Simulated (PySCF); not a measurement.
# How long does PBE0 take for CH8GeN2OSi?

CH8GeN2OSi (SMILES O=C[NH][GeH2][NH][SiH3]) has 14 atoms, and is taken here as neutral and with spin multiplicity 1. An NMR calculation at the PBE0/pcSseg-1 level (173 basis functions) needed 26 s in PySCF, on 1 thread of an Arm Neoverse V1.

Neighbour distances include: Ge–N 1.82 to 1.88 Å, Si–N 1.74 Å, C–O 1.22 Å, C–N 1.35 Å. NMR calculations, computed with PySCF 2.14.0 (with in-house routines). Settings: density fitting. Each one ran with 1 thread of an Arm Neoverse V1.
- PBE (pcSseg-2, 362 functions): 2.0 min; mean C shielding 11.7 ppm, mean H shielding 26.07 ppm, HOMO–LUMO gap 4.84 eV
- PBE0 (pcSseg-1, 173 functions; continuum solvent, tetrahydrofuran): 26 s; mean C shielding 12.6 ppm, mean H shielding 26.35 ppm, HOMO–LUMO gap 7.46 eV

No cost ratio is given, since the runs differ in settings.

Each time is the wall time of a single run on a shared host, where other jobs can slow it. Results belong to these settings; their convergence is not shown here.
